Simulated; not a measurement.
# How long does r²SCAN take for CH2FSiZn?

CH2FSiZn (SMILES [CH]=[Si+][ZnH-][F]) has 6 atoms, and is taken here as neutral and with spin multiplicity 2. A run at the r²SCAN-D4/def2-SVP level (87 basis functions) needed 3.3 s, on 2 threads of an Intel Xeon at 2.7 GHz. Every run below took under a minute.

Neighbour distances include: Zn–Si 2.46 Å, Zn–F 1.73 Å, Si–C 1.73 Å, Zn–H 1.46 Å. Single points, computed with an electronic-structure code. Settings: unrestricted. Each one ran with 2 threads of an Intel Xeon at 2.7 GHz.
- r²SCAN-D4 (def2-SVP, 87 functions; no search from other starts): 3.3 s; energy −2207.32606 hartree
- HF (STO-3G, 39 functions): 20 s; energy −2179.48008 hartree

No ratio is drawn from the two times, since the runs differ in settings. ⟨S²⟩ of the unrestricted determinant reaches 3.28, against 0.75 for a pure spin state.

The r²SCAN-D4/def2-SVP run was launched with `dft run input.yaml --threads 2 --pin off --max-ram 4350MiB --events-out events.jsonl --progress --plain --runs-dir runs`.

Times are wall-clock times, each measured once on a host shared with other jobs, which makes it rough. The times of the program are those of a development build of December 2026. Unless noted, its times include a search for a lower state from other starts. Results belong to these settings; their convergence is not shown here.
